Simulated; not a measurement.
# The cost of calculations on Pd3Bi

The system is a crystal of composition Pd3Bi. A relaxation of cell and atoms at the r²SCAN level (16 atoms, 4×8×8 k mesh) finished in 47 min, on 1 thread of an Arm Neoverse V2.

Starting cell: 16 atoms, space group Pmma, edges of 9.467, 5.804 and 5.048 Å, angles of 90°, 17.33 Å³ per atom. Relaxations of cell and atoms, computed with an electronic-structure code. Settings: a 4×8×8 k mesh; no spin polarisation.

| Method | Basis | Relaxed volume (Å³/atom) | Gap (eV) | Wall time | Hardware |
| --- | --- | --- | --- | --- | --- |
| PBE | PAW, 420 eV | 17.80 | none | 6.1 min | 4 threads, Intel Xeon Platinum 8488C (Sapphire Rapids) |
| r²SCAN | PAW, 500 eV | 17.27 | none | 47 min | 1 thread, Arm Neoverse V2 |

No cost ratio is given, since the runs differ in hardware and settings.

The r²SCAN run was launched with `dft run input.yaml --threads 1 --pin off --max-ram 3072MiB --backend cpu --events-out ev --progress --plain --runs-dir out`.

Times are wall-clock times, each measured once on a shared host, where other jobs can slow it. The program was a development build of December 2026, and later builds may differ in speed. Results belong to these settings; their convergence is not shown here.
